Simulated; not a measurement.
# C2H5AlB at 2 levels of theory: results, times and hardware

C2H5AlB (SMILES C=[B][Al+][CH3]) has 9 atoms, and is taken here with a charge of +1 and with spin multiplicity 1. A run at the r²SCAN-D4/def2-SVP level (85 basis functions) took 2.4 s, on 2 threads of an Intel Xeon at 2.5 GHz (Skylake/Cascade Lake).

Neighbour distances: Al–C 1.96 Å, Al–B 2.00 Å, B–C 1.39 Å, C–H 1.08 to 1.10 Å. Single points, run with an electronic-structure code. Each run used 2 threads of an Intel Xeon at 2.5 GHz (Skylake/Cascade Lake).
- r²SCAN-D4 (def2-SVP, 85 functions; no search from other starts): 2.4 s; energy −345.90128 hartree
- HF (STO-3G, 29 functions): 0.44 s; energy −340.87525 hartree

No cost ratio is given, since the runs differ in settings.

The r²SCAN-D4/def2-SVP run was launched with `dft run input.yaml --threads 2 --pin off --max-ram 4350MiB --events-out events.jsonl --progress --plain --runs-dir runs`.

Each time is the wall time of a single run on a shared host, where other jobs can slow it. The times of the program are those of a development build of December 2026. Unless noted, its times include a search for a lower state from other starts. The results hold for the settings shown, and need not be converged.
